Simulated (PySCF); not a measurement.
# C6H11FO at 2 levels of theory: results, times and hardware

C6H11FO (SMILES COC1CCC(F)C1) has 19 atoms, and is taken here as neutral and with spin multiplicity 1. An NMR calculation at the PBE0/def2-SVP level (167 basis functions) finished in 18 s in PySCF, on 1 thread of an AMD EPYC 7B13 (Zen 3). Every run below took under a minute.

Neighbour distances: C–F 1.38 Å, C–O 1.40 to 1.41 Å, C–C 1.52 to 1.54 Å, C–H 1.09 to 1.10 Å. NMR calculations, run with PySCF 2.14.0 (with in-house routines). Settings: density fitting. Each one ran with 1 thread of an AMD EPYC 7B13 (Zen 3).

| Method | Basis | Mean C shielding (ppm) | Mean H shielding (ppm) | HOMO–LUMO gap (eV) | Wall time |
| --- | --- | --- | --- | --- | --- |
| BHandHLYP | pcSseg-1 (191 functions) | 129.7 | 29.18 | 10.78 | 23 s |
| PBE0 | def2-SVP (167 functions) | 141.3 | 29.19 | 8.80 | 18 s |

No cost ratio is given, since the runs differ in settings.

Each time is the wall time of a single run on a host shared with other jobs, which makes it rough. Results belong to these settings; their convergence is not shown here.
